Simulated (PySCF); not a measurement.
# What B97-2 and PBE0 cost for C7H7O

C7H7O (SMILES CC(=O)[c-]1cccc1) has 15 atoms, and is taken here with a charge of −1 and with spin multiplicity 1. An NMR calculation at the PBE0/pcSseg-1 level (171 basis functions) needed 35 s in PySCF, on 1 thread of an Intel Xeon Platinum 8259CL (Cascade Lake). Every run below took under a minute.

Neighbour distances: C–O 1.24 Å, C–C 1.37 to 1.54 Å, C–H 1.08 to 1.09 Å. NMR calculations with field gradients, computed with PySCF 2.14.0 (with in-house routines). Settings: pcSseg-1 (171 functions); density fitting. Each one ran with 1 thread of an Intel Xeon Platinum 8259CL (Cascade Lake).

| Method | Mean C shielding (ppm) | Mean H shielding (ppm) | HOMO–LUMO gap (eV) | Wall time | Notes |
| --- | --- | --- | --- | --- | --- |
| B97-2 | 76.3 | 27.57 | 4.89 | 50 s | also a triplet excitation and fields on a grid |
| PBE0 | 74.6 | 27.43 | 5.17 | 35 s |  |

No ratio is drawn from the two times, since the runs differ in settings.

Times are wall-clock times, each measured once on a shared host, where other jobs can slow it. Results belong to these settings; their convergence is not shown here.
